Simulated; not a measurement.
BSiNH5SBr: results and run times by method

BSiNH5SBr (SMILES NB(S)[SiH2]Br) has 10 atoms, and is taken here as neutral and with spin multiplicity 1. A run at the CCSD(T)/def2-TZVPP level (264 basis functions) finished in 4.5 min, on 4 threads of an Arm Neoverse V2. Every run below took under five minutes.

Neighbour distances include: Si–Br 2.24 Å, B–S 1.82 Å, B–Si 2.01 Å, B–N 1.39 Å. Single points, run with an electronic-structure code. Each one ran with 4 threads of an Arm Neoverse V2.

Method      Basis                       Energy (hartree)  Correlation energy (hartree)  HOMO–LUMO gap (eV)  Dipole (D)  Wall time  Notes
LDA         def2-TZVPP (264 functions)  −3337.78654       –                             4.75                –           1.5 s
BLYP-D4     def2-TZVPP (264 functions)  −3344.62989       –                             4.82                –           2.5 s
B97M-V      def2-TZVPP (264 functions)  −3343.99337       –                             5.35                –           13 s
r²SCAN-D4   def2-TZVPP (264 functions)  −3344.51521       –                             5.28                1.31        6.5 s      also forces
HSE06-D4    def2-TZVPP (264 functions)  −3343.96448       –                             6.11                –           4.5 s
PBE0-D4     def2-TZVPP (264 functions)  −3343.97933       –                             6.89                –           4.4 s
r²SCAN0-D4  def2-TZVPP (264 functions)  −3344.49923       –                             7.18                –           7.5 s
PBE-QIDH    def2-TZVPP (264 functions)  −3343.47937       –                             –                   –           7.5 s      21 frozen orbitals
MP2         def2-QZVPP (493 functions)  −3342.43080       −1.25138                      –                   –           27 s       21 frozen orbitals
RPA@PBE     def2-TZVPP (264 functions)  −3342.49661       −1.45570                      –                   –           6.5 s      21 frozen orbitals
CCSD(T)     def2-TZVPP (264 functions)  −3342.08095       −0.97455                      –                   –           4.5 min    21 frozen orbitals

On like hardware and at like settings, PBE-QIDH/def2-TZVPP took about 5.0 times as long as LDA/def2-TZVPP, RPA@PBE/def2-TZVPP about 4.3 times and CCSD(T)/def2-TZVPP about 180 times. No ratio to LDA/def2-TZVPP is drawn for r²SCAN-D4/def2-TZVPP or MP2/def2-QZVPP, since the runs differ in settings.

The CCSD(T)/def2-TZVPP run was launched with:
    dft run in.yaml --threads 4 --pin off --events-out ev --progress --plain --max-ram 10444MiB

Each time is the wall time of a single run on a host shared with other jobs, which makes it rough. The times of the program are those of a development build of December 2026. Unless noted, its times include a search for a lower state from other starts. Results belong to these settings; their convergence is not shown here.
